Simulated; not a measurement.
# How long does r²SCAN take for CBrClF2?

CBrClF2 has 5 atoms, and is taken here as neutral and with spin multiplicity 1. A run at the r²SCAN-D4/def2-SVP level (92 basis functions) took 2.9 s, on 1 thread of an Intel Xeon Platinum 8488C (Sapphire Rapids). Every run below took under ten seconds.

Neighbour distances: Br–Cl 2.27 Å, Br–F 2.02 Å, C–Br 1.86 Å, C–F 1.27 Å. Single points, run with an electronic-structure code. Each one ran with 1 thread of an Intel Xeon Platinum 8488C (Sapphire Rapids).
- r²SCAN-D4 (def2-SVP, 92 functions; no search from other starts): 2.9 s; energy −3271.14452 hartree
- HF (STO-3G, 42 functions): 0.36 s; energy −3232.36356 hartree

No ratio is drawn from the two times, since the runs differ in settings.

The r²SCAN-D4/def2-SVP run was launched with `dft run input.yaml --threads 1 --pin off --max-ram 2610MiB --events-out events.jsonl --progress --plain --runs-dir runs`.

Each time is the wall time of a single run on a host shared with other jobs, which makes it rough. The program was a development build of December 2026, and later builds may differ in speed. Unless noted, its times include a search for a lower state from other starts. The results hold for the settings shown, and need not be converged.
